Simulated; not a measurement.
# What r²SCAN and CCSD(T) cost for AgSnNH4Cl

AgSnNH4Cl has 8 atoms, and is taken here with a charge of +1 and with spin multiplicity 1. A run at the CCSD(T)/def2-SVP level (109 basis functions) took 20 s, on 2 threads of an Arm Neoverse V2. Every run below took under a minute.

Neighbour distances include: Ag–Sn 3.52 Å, Sn–Cl 2.42 Å, Ag–Cl 2.82 Å, Sn–N 2.19 Å. Single points, computed with an electronic-structure code. Settings: core potential. Each one ran with 2 threads of an Arm Neoverse V2.

| Method | Basis | Energy (hartree) | Correlation energy (hartree) | HOMO–LUMO gap (eV) | Wall time | Notes |
| --- | --- | --- | --- | --- | --- | --- |
| PBE0 | def2-TZVPD (215 functions) | −878.31389 | – | 4.80 | 8.4 s | also forces |
| MP2 | def2-TZVPP (235 functions) | −877.05653 | −1.41458 | – | 6.0 s | 10 frozen orbitals |
| CCSD(T) | def2-SVP (109 functions) | −876.18371 | −0.80723 | – | 20 s | 10 frozen orbitals |

No ratio to PBE0/def2-TZVPD is drawn for MP2/def2-TZVPP or CCSD(T)/def2-SVP, since the runs differ in settings.

Another geometry was used too. Neighbour distances include: Ag–Sn 3.48 Å, Sn–Cl 2.41 Å, Ag–Cl 2.44 Å, Sn–N 2.25 Å. Single point, run with an electronic-structure code. Settings: def2-SVP (109 functions); no search from other starts; core potential. r²SCAN-D4 took 2.3 s on 2 threads of an Arm Neoverse V2. Result: energy −878.28211 hartree.

The CCSD(T)/def2-SVP run was launched with `dft run input.yaml --threads 2 --pin off --max-ram 4350MiB --events-out events.jsonl --progress --plain --runs-dir runs`.

Times are wall-clock times, each measured once on a shared host, where other jobs can slow it. The times of the program are those of a development build of December 2026. Unless noted, its times include a search for a lower state from other starts. Results belong to these settings; their convergence is not shown here.
